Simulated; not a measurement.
# Timings for CH6AlLiOSi: HF and r²SCAN

CH6AlLiOSi (SMILES [Li][O][AlH][SiH2]C) has 11 atoms, and is taken here as neutral and with spin multiplicity 1. A run at the r²SCAN-D4/def2-SVP level (103 basis functions) took 1.5 s, on 2 threads of an Intel Xeon Platinum 8375C (Ice Lake). Every run below took under ten seconds.

Neighbour distances include: Al–Si 2.43 Å, Al–O 1.64 Å, Si–C 1.92 Å, Li–O 1.60 Å. Single points, computed with an electronic-structure code. Each one ran with 2 threads of an Intel Xeon Platinum 8375C (Ice Lake).
- r²SCAN-D4 (def2-SVP, 103 functions; no search from other starts): 1.5 s; energy −656.08530 hartree
- HF (STO-3G, 39 functions): 0.26 s; energy −646.79294 hartree

No cost ratio is given, since the runs differ in settings.

The r²SCAN-D4/def2-SVP run was launched with `dft run input.yaml --threads 2 --pin off --max-ram 4350MiB --events-out events.jsonl --progress --plain --runs-dir runs`.

Each time is the wall time of a single run on a host shared with other jobs, which makes it rough. The program was a development build of December 2026, and later builds may differ in speed. Unless noted, its times include a search for a lower state from other starts. Results belong to these settings; their convergence is not shown here.
